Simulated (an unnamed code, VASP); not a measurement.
# Mg at 2 levels of theory: results, times and hardware

The system is a crystal of composition Mg. A relaxation of cell and atoms at the r²SCAN level (3 atoms, 6×6×2 k mesh) finished in 16 s in the unnamed code, on 2 threads of an Arm Neoverse V1.

Starting cell: 3 atoms, space group P-6m2, edges of 3.142, 3.142 and 15.237 Å, angles of 90°, 90° and 120°, 43.42 Å³ per atom. Relaxation of cell and atoms, run with the unnamed code. Settings: plane waves to 500 eV with PAW; a 6×6×2 k mesh; no spin polarisation. r²SCAN took 16 s on 2 threads of an Arm Neoverse V1. Result: relaxed volume 42.91 Å³/atom, no gap.

Starting cell: 5 atoms, space group P-6m2, edges of 3.184, 3.184 and 15.231 Å, angles of 90°, 90° and 120°, 26.75 Å³ per atom. Relaxation of cell and atoms, computed with VASP 6.6.1. Settings: plane waves to 600 eV with PAW (Mg); a 6×6×2 k mesh; no spin polarisation; PBE. Result: relaxed volume 23.50 Å³/atom, no gap.

The r²SCAN run was launched with `dft run input.yaml --threads 2 --pin off --max-ram 5120MiB --backend cpu --events-out ev --progress --plain --runs-dir out`.

Each time is the wall time of a single run on a host shared with other jobs, which makes it rough. The times of the unnamed code are those of a development build of December 2026. Results belong to these settings; their convergence is not shown here.
